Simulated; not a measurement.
How long does r²SCAN take for TeF6?

TeF6 has 7 atoms, and is taken here as neutral and with spin multiplicity 1. A run at the r²SCAN-D4/def2-SVP level (110 basis functions) needed 4.2 s, on 2 threads of an AMD EPYC (Zen 3). Every run below took under ten seconds.

Neighbour distances: Te–F 1.93 to 1.94 Å. No bond of normal length joins TeF4, F and F, which come within 1.44 Å. Single points, run with an electronic-structure code. Hardware for each run: 2 threads of an AMD EPYC (Zen 3).

Method     Basis                     Energy (hartree)  Wall time  Notes
r²SCAN-D4  def2-SVP (110 functions)  −866.26533        4.2 s      no search from other starts; core potential
HF         STO-3G (57 functions)     −7135.00711       1.6 s

No cost ratio is given, since the runs differ in settings.

The r²SCAN-D4/def2-SVP run was launched with:
    dft run input.yaml --threads 2 --pin off --max-ram 4350MiB --events-out events.jsonl --progress --plain --runs-dir runs

Each time is the wall time of a single run on a host shared with other jobs, which makes it rough. The times of the program are those of a development build of December 2026. Unless noted, its times include a search for a lower state from other starts. The results hold for the settings shown, and need not be converged.
